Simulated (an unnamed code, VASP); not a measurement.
# What r²SCAN cost for Au8Ga8O12

The system is an interface cell of composition Au8Ga8O12. A relaxation of the atoms at the r²SCAN+rVV10 level (28 atoms, 14×8×1 k mesh) took 44 s in the unnamed code, on one NVIDIA H100 GPU and 2 threads of an AMD EPYC 7R13 (Zen 3).

Starting cell: 28 atoms, edges of 3.038, 5.787 and 29.957 Å, angles of 90°. Relaxation of the atoms, run with the unnamed code. Settings: plane waves to 500 eV with PAW (an earlier set); a 14×8×1 k mesh; no spin polarisation. r²SCAN+rVV10 took 44 s on one NVIDIA H100 GPU and 2 threads of an AMD EPYC 7R13 (Zen 3). Result: no gap.

Another structure of this composition: 28 atoms, edges of 3.090, 5.887 and 30.114 Å, angles of 90°. Single point with forces and stress, run with VASP 6.6.1. Settings: plane waves to 520 eV with PAW (Au, Ga_d, O); an 8×4×1 k mesh; no spin polarisation; PBE with 1 MPI rank on an AMD EPYC (Zen 5). Result: no gap, largest force 0.040 eV/Å.

Each time is the wall time of a single run on a host shared with other jobs, which makes it rough. Other jobs may have used the GPU too. The unnamed code was a development build of December 2026, and later builds may differ in speed. The results hold for the settings shown, and need not be converged.
